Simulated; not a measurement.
# What PBE and CCSD(T) cost for C2H9GaN2O

C2H9GaN2O (SMILES C[N](C)[Ga]([NH2])[OH]) has 15 atoms, and is taken here as neutral and with spin multiplicity 1. A run at the CCSD(T)/def2-TZVPP level (329 basis functions) needed 9.0 s, on one NVIDIA H100 GPU and 2 threads of an AMD EPYC 7R13 (Zen 3).

Neighbour distances include: Ga–O 1.79 Å, Ga–N 1.82 Å, C–N 1.44 Å, O–H 0.96 Å. Single points, computed with an electronic-structure code. Each run used one NVIDIA H100 GPU and 2 threads of an AMD EPYC 7R13 (Zen 3).

| Method | Basis | Energy (hartree) | Correlation energy (hartree) | HOMO–LUMO gap (eV) | Dipole (D) | Wall time | Notes |
| --- | --- | --- | --- | --- | --- | --- | --- |
| PBE-D4 | def2-TZVPP (329 functions) | −2190.77360 | – | 3.88 | 1.59 | 2.8 s | also forces |
| r²SCAN-D4 | def2-TZVPP (329 functions) | −2191.22700 | – | 4.52 | 1.66 | 4.8 s | also forces |
| PBE0-D4 | def2-TZVPP (329 functions) | −2190.83142 | – | 6.10 | – | 2.6 s |  |
| ωB97M-V | def2-TZVPP (329 functions) | −2191.16497 | – | 10.07 | 1.69 | 4.6 s | also forces |
| ωB97X-V | def2-TZVPP (329 functions) | −2191.12383 | – | 10.47 | – | 3.8 s |  |
| B2PLYP | def2-TZVPP (329 functions) | −2190.80947 | – | – | – | 3.3 s | 14 frozen orbitals |
| MP2 | def2-QZVPP (644 functions) | −2189.78172 | −1.57330 | – | – | 7.5 s | 14 frozen orbitals |
| CCSD(T) | def2-TZVPP (329 functions) | −2189.48788 | −1.33336 | – | – | 9.0 s | 14 frozen orbitals |

No ratio to PBE-D4/def2-TZVPP is drawn for the higher levels, because of different settings or a GPU on a shared host. A busy host probably lengthened the run of ωB97X-V/def2-TZVPP.

The CCSD(T)/def2-TZVPP run was launched with `dft run in.yaml --threads 2 --pin off --events-out ev --progress --plain --max-ram 22528MiB --backend cuda --devices 0, --max-vram 18GiB`.

Times are wall-clock times, each measured once on a host shared with other jobs, which makes it rough. Other jobs may have used the GPU too. The program was a development build of December 2026, and later builds may differ in speed. Unless noted, its times include a search for a lower state from other starts. Results belong to these settings; their convergence is not shown here.
